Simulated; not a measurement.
# How long does r²SCAN take for BGeNH8O?

BGeNH8O (SMILES [BH3-][NH2+][GeH2][OH]) has 12 atoms, and is taken here as neutral and with spin multiplicity 1. A run at the r²SCAN-D4/def2-SVP level (114 basis functions) finished in 2.0 s, on 2 threads of an Arm Neoverse V1. Every run below took under ten seconds.

Neighbour distances include: Ge–O 1.74 Å, Ge–N 1.87 Å, B–N 1.67 Å, Ge–H 1.49 Å. Single points, run with an electronic-structure code. Each one ran with 2 threads of an Arm Neoverse V1.

| Method | Basis | Energy (hartree) | Wall time | Notes |
| --- | --- | --- | --- | --- |
| r²SCAN-D4 | def2-SVP (114 functions) | −2236.18241 | 2.0 s | no search from other starts |
| HF | STO-3G (41 functions) | −2208.41098 | 0.22 s |  |

No ratio is drawn from the two times, since the runs differ in settings.

The r²SCAN-D4/def2-SVP run was launched with `dft run input.yaml --threads 2 --pin off --max-ram 4350MiB --events-out events.jsonl --progress --plain --runs-dir runs`.

Each time is the wall time of a single run on a host shared with other jobs, which makes it rough. The program was a development build of December 2026, and later builds may differ in speed. Unless noted, its times include a search for a lower state from other starts. Results belong to these settings; their convergence is not shown here.
